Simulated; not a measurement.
# What PBE and MP2 cost for SiPF3

SiPF3 (SMILES FP=[Si](F)F) has 5 atoms, and is taken here as neutral and with spin multiplicity 1. A geometry optimisation at the MP2/aug-cc-pV(T+d)Z level (248 basis functions) finished in 2.7 min, on 4 threads of an Arm Neoverse N1.

Neighbour distances at the start: Si–P 2.08 Å, P–F 1.61 Å, Si–F 1.56 to 1.59 Å. Geometry optimisations, computed with an electronic-structure code. Settings: aug-cc-pV(T+d)Z (248 functions).

| Method | Energy (hartree) | Correlation energy (hartree) | Dipole (D) | Wall time | Hardware | Notes |
| --- | --- | --- | --- | --- | --- | --- |
| PBE | −930.05347 | – | 0.85 | 13 s | 4 threads, Intel Xeon 6975P-C (Granite Rapids) |  |
| r²SCAN | −930.46304 | – | 1.00 | 21 s | 4 threads, Intel Xeon Platinum 8488C (Sapphire Rapids) |  |
| HF | −928.24479 | – | 1.56 | 20 s | 4 threads, Intel Xeon 6975P-C (Granite Rapids) |  |
| B3LYP | −930.66943 | – | 1.02 | 34 s | 4 threads, Intel Xeon Platinum 8488C (Sapphire Rapids) |  |
| PBE0 | −930.09609 | – | 1.03 | 29 s | 4 threads, Intel Xeon Platinum 8488C (Sapphire Rapids) |  |
| B2PLYP | −930.25065 | – | – | 4.4 min | 4 threads, Arm Neoverse N1 | 13 frozen orbitals |
| MP2 | −929.26343 | −1.02129 | – | 2.7 min | 4 threads, Arm Neoverse N1 | 13 frozen orbitals |

No ratio to PBE is drawn for the higher levels, since the runs differ in hardware.

Another geometry was used too. Neighbour distances: Si–P 2.11 Å, P–F 1.65 Å, Si–F 1.61 Å. Single point, computed with an electronic-structure code. Settings: def2-SVP (78 functions). CCSD(T) (13 frozen orbitals) took 2.7 s on 1 thread of an Intel Xeon 6975P-C (Granite Rapids). Result: energy −928.39557 hartree, correlation energy −0.78822 hartree.

The MP2/aug-cc-pV(T+d)Z run was launched with `dft run input.yaml --threads 4 --pin off --max-ram 8192MiB --backend cpu --events-out ev --progress --plain --runs-dir out`.

Times are wall-clock times, each measured once on a shared host, where other jobs can slow it. The times of the program are those of a development build of December 2026. Unless noted, its times include a search for a lower state from other starts. The results hold for the settings shown, and need not be converged.
